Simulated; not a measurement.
# Timings for CH4NS: PBE, CCSD(T) and more

CH4NS has 7 atoms, and is taken here with a charge of +1 and with spin multiplicity 1. A run at the CCSD(T)/def2-TZVPP level (160 basis functions) finished in 21 s, on 2 threads of an Arm Neoverse V1. Every run below took under a minute.

Neighbour distances include: N–S 1.71 Å, C–N 1.28 Å, S–H 1.35 Å, N–H 1.02 Å. Single points, run with an electronic-structure code. Settings: def2-TZVPP (160 functions). Hardware for each run: 2 threads of an Arm Neoverse V1.
- PBE-D4: 1.4 s; energy −492.91101 hartree
- r²SCAN-D4: 2.9 s; energy −493.11069 hartree
- B3LYP-D4: 2.0 s; energy −493.22167 hartree
- PBE0-D4: 2.0 s; energy −492.94453 hartree, HOMO–LUMO gap 5.46 eV
- ωB97M-V: 6.5 s; energy −493.12742 hartree
- CCSD(T) (7 frozen orbitals): 21 s; energy −492.52849 hartree, correlation energy −0.59064 hartree

On like hardware and at like settings, r²SCAN-D4 took about 2.0 times as long as PBE-D4, ωB97M-V about 4.6 times and CCSD(T) about 15 times.

The CCSD(T) run was launched with `dft run in.yaml --threads 2 --pin off --events-out ev --progress --plain --max-ram 4352MiB`.

Times are wall-clock times, each measured once on a shared host, where other jobs can slow it. The times of the program are those of a development build of December 2026. Unless noted, its times include a search for a lower state from other starts. The results hold for the settings shown, and need not be converged.
